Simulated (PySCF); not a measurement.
# Timings for C5H10O3: ωB97X and PBE0

C5H10O3 (SMILES CCCOC(=O)OC) has 18 atoms, and is taken here as neutral and with spin multiplicity 1. An NMR calculation at the PBE0/pcSseg-1 level (186 basis functions) finished in 23 s in PySCF, on 1 thread of an Arm Neoverse V2. Every run below took under five minutes.

Neighbour distances: C–O 1.20 to 1.43 Å, C–C 1.52 Å, C–H 1.09 to 1.10 Å. NMR calculations with field gradients, computed with PySCF 2.14.0 (with in-house routines). Settings: density fitting.

| Method | Basis | Mean C shielding (ppm) | Mean H shielding (ppm) | HOMO–LUMO gap (eV) | Wall time | Hardware |
| --- | --- | --- | --- | --- | --- | --- |
| PBE0 | pcSseg-1 (186 functions) | 120.8 | 29.10 | 9.65 | 23 s | 1 thread, Arm Neoverse V2 |
| ωB97X | ANO-RCC-VDZP (162 functions) | 128.8 | 29.31 | 13.01 | 76 s | 1 thread, Intel Xeon Platinum 8488C (Sapphire Rapids) |

No ratio is drawn from the two times, since the runs differ in hardware and settings.

Each time is the wall time of a single run on a shared host, where other jobs can slow it. The results hold for the settings shown, and need not be converged.
